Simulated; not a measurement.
# ZrO2: results and run times by method

The system is a crystal of composition ZrO2. A relaxation of cell and atoms at the r²SCAN level (12 atoms, 4×4×4 k mesh) took 57 s, on 4 threads of an Intel Xeon Platinum 8259CL (Cascade Lake). Every run below took under a minute.

Starting cell: 12 atoms, space group Pbcn, edges of 4.693, 5.699 and 5.069 Å, angles of 90°, 11.30 Å³ per atom. Relaxations of cell and atoms, run with an electronic-structure code. Settings: a 4×4×4 k mesh; no spin polarisation. Each one ran with 4 threads of an Intel Xeon Platinum 8259CL (Cascade Lake).
- PBE (plane waves to 420 eV with PAW): 34 s; relaxed volume 12.73 Å³/atom, gap 4.31 eV
- PBEsol (plane waves to 420 eV with PAW): 39 s; relaxed volume 12.25 Å³/atom, gap 4.41 eV
- r²SCAN (plane waves to 500 eV with PAW): 57 s; relaxed volume 12.45 Å³/atom, gap 4.94 eV

No ratio to PBE is drawn for r²SCAN, since the runs differ in settings.

The r²SCAN run was launched with `dft run input.yaml --threads 4 --pin off --max-ram 10240MiB --backend cpu --events-out ev --progress --plain --runs-dir out`.

Each time is the wall time of a single run on a host shared with other jobs, which makes it rough. The times of the program are those of a development build of December 2026. Gaps are read on the k mesh, which can miss the band edges. The results hold for the settings shown, and need not be converged.
